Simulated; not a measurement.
# What PBE and PBE0 cost for AgB2

The system is a crystal of composition AgB2. A run at the PBE0 level (3 atoms, 6×6×5 k mesh) took 11 s, on 2 threads of an Arm Neoverse V2. Every run below took under a minute.

Starting cell: 3 atoms, space group P6/mmm, edges of 3.000, 3.000 and 3.240 Å, angles of 90°, 90° and 120°, 8.42 Å³ per atom. Relaxations of cell and atoms, computed with an electronic-structure code. Settings: a 10×10×8 k mesh; no spin polarisation.
- BLYP (plane waves to 420 eV with PAW): 21 s on 2 threads of an Arm Neoverse V1; relaxed volume 11.42 Å³/atom, no gap
- PBEsol (plane waves to 420 eV with PAW): 16 s on 2 threads of an Arm Neoverse V1; relaxed volume 10.33 Å³/atom, no gap
- r²SCAN (plane waves to 500 eV with PAW): 25 s on 2 threads of an Arm Neoverse V2; relaxed volume 10.68 Å³/atom, no gap

No ratio to BLYP is drawn for r²SCAN, since the runs differ in hardware and settings.

The cell is the same as at the start above. Single points with forces and stress, computed with an electronic-structure code. Settings: plane waves to 420 eV with PAW; a 6×6×5 k mesh; no spin polarisation. Each one ran with 2 threads of an Arm Neoverse V2.
- PBE: 0.46 s; no gap, pressure 54.0 GPa
- PBE0: 11 s; no gap, pressure 51.5 GPa

No ratio is drawn from the two times, because of a very short run.

The PBE0 run was launched with `dft run input.yaml --threads 2 --pin off --max-ram 5632MiB --backend cpu --events-out ev --progress --plain --runs-dir out`.

Each time is the wall time of a single run on a host shared with other jobs, which makes it rough. The times of the program are those of a development build of December 2026. The results hold for the settings shown, and need not be converged.
